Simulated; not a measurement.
# Timings for GaNHCl: PBE, CCSDT(Q) and more

GaNHCl has 4 atoms, and is taken here with a charge of +1 and with spin multiplicity 4, which need not be its ground state. A run at the CCSDT(Q)/cc-pVDZ level (64 basis functions) took 99 s, on 1 thread of an Arm Neoverse V2. Every run below took under five minutes.

Neighbour distances: Ga–Cl 2.17 Å, Ga–N 1.94 Å, N–H 1.03 Å. Single points, computed with an electronic-structure code. Settings: cc-pVDZ (64 functions); unrestricted. Each one ran with 1 thread of an Arm Neoverse V2.

| Method | Energy (hartree) | Correlation energy (hartree) | Wall time | Notes |
| --- | --- | --- | --- | --- |
| LDA | −2434.97328 | – | 6.5 s |  |
| PBE | −2439.41797 | – | 13 s |  |
| r²SCAN | −2439.89198 | – | 47 s |  |
| HF | −2437.43128 | – | 3.5 s |  |
| B3LYP | −2440.02320 | – | 16 s |  |
| PBE0 | −2439.49466 | – | 13 s |  |
| ωB97M-V | −2439.81304 | – | 19 s |  |
| B2PLYP | −2439.34973 | – | 6.5 s | 20 frozen orbitals |
| RPA@PBE | −2437.88439 | −0.53703 | 19 s | 20 frozen orbitals |
| CCSD(T) | −2437.73832 | −0.30704 | 18 s | 20 frozen orbitals |
| CCSDT(Q) | −2437.74029 | −0.30900 | 99 s | 20 frozen orbitals |

No ratio to PBE is drawn for the higher levels, because of searches for a lower state. CCSDT(Q) lies 1.97 millihartree below CCSD(T).

The CCSDT(Q) run was launched with `dft run in.yaml --threads 1 --pin off --events-out ev --progress --plain --max-ram 2393MiB`.

Each time is the wall time of a single run on a host shared with other jobs, which makes it rough. The program was a development build of December 2026, and later builds may differ in speed. Unless noted, its times include a search for a lower state from other starts. The results hold for the settings shown, and need not be converged.
